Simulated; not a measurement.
# The cost of calculations on B2SiH4F

B2SiH4F (SMILES F[B]B[SiH3]) has 8 atoms, and is taken here as neutral and with spin multiplicity 2. A run at the CCSD(T)/def2-SVP level (80 basis functions) took 15 s, on 1 thread of an Arm Neoverse V1. Every run below took under a minute.

Neighbour distances include: B–Si 2.01 Å, B–F 1.28 Å, B–B 1.56 Å, Si–H 1.50 Å. Single points, computed with an electronic-structure code. Settings: unrestricted. Each one ran with 1 thread of an Arm Neoverse V1.

| Method | Basis | Energy (hartree) | Correlation energy (hartree) | Dipole (D) | Wall time | Notes |
| --- | --- | --- | --- | --- | --- | --- |
| PBE0 | def2-TZVPD (193 functions) | −441.18584 | – | 1.63 | 16 s | also forces |
| MP2 | def2-TZVPP (191 functions) | −440.67081 | −0.55084 | – | 7.5 s | 8 frozen orbitals |
| CCSD(T) | def2-SVP (80 functions) | −440.32586 | −0.49358 | – | 15 s | 8 frozen orbitals |

No ratio to PBE0/def2-TZVPD is drawn for MP2/def2-TZVPP or CCSD(T)/def2-SVP, since the runs differ in settings.

Another geometry was used too. Neighbour distances include: B–Si 1.98 Å, B–F 1.29 Å, B–B 1.51 Å, Si–H 1.47 to 1.48 Å. Single point, run with an electronic-structure code. Settings: def2-SVP (80 functions); unrestricted; no search from other starts. r²SCAN-D4 took 4.2 s on 1 thread of an Arm Neoverse V1. Result: energy −441.09168 hartree.

The CCSD(T)/def2-SVP run was launched with `dft run input.yaml --threads 1 --pin off --max-ram 2610MiB --events-out events.jsonl --progress --plain --runs-dir runs`.

Times are wall-clock times, each measured once on a shared host, where other jobs can slow it. The program was a development build of December 2026, and later builds may differ in speed. Unless noted, its times include a search for a lower state from other starts. The results hold for the settings shown, and need not be converged.
